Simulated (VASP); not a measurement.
# The cost of calculations on Cu

The system is a periodic cell of composition Cu. A run at the r²SCAN level (27 atoms, 6×6×6 k mesh) needed 63 min in VASP, with 1 MPI rank on an Intel Xeon (Emerald Rapids).

Cell: 27 atoms, space group Fm-3m, edges of 7.669 Å, angles of 60°, 11.81 Å³ per atom. Single points, run with VASP 6.6.1. Settings: no spin polarisation.

| Method | Basis | k mesh | Gap (eV) | Pressure (GPa) | Wall time | Hardware | Notes |
| --- | --- | --- | --- | --- | --- | --- | --- |
| PBE | PAW (Cu), 520 eV | 4×4×4 | none | 2.2 | 38 min | 1 MPI rank, AMD EPYC 7R43 (Zen 3) | also fields on a grid |
| r²SCAN | PAW (Cu), 580 eV | 6×6×6 | none | −4.1 | 63 min | 1 MPI rank, Intel Xeon (Emerald Rapids) | also field gradients |

No ratio is drawn from the two times, since the runs differ in hardware and settings. The time of r²SCAN includes a first step with PBE, which took 18 min. A busy host probably lengthened the run of PBE.

Each step of the r²SCAN run was launched with `mpirun -np 1 vasp_std > vasp.out`.

Each time is the wall time of a single run on a shared host, where other jobs can slow it. The results hold for the settings shown, and need not be converged.
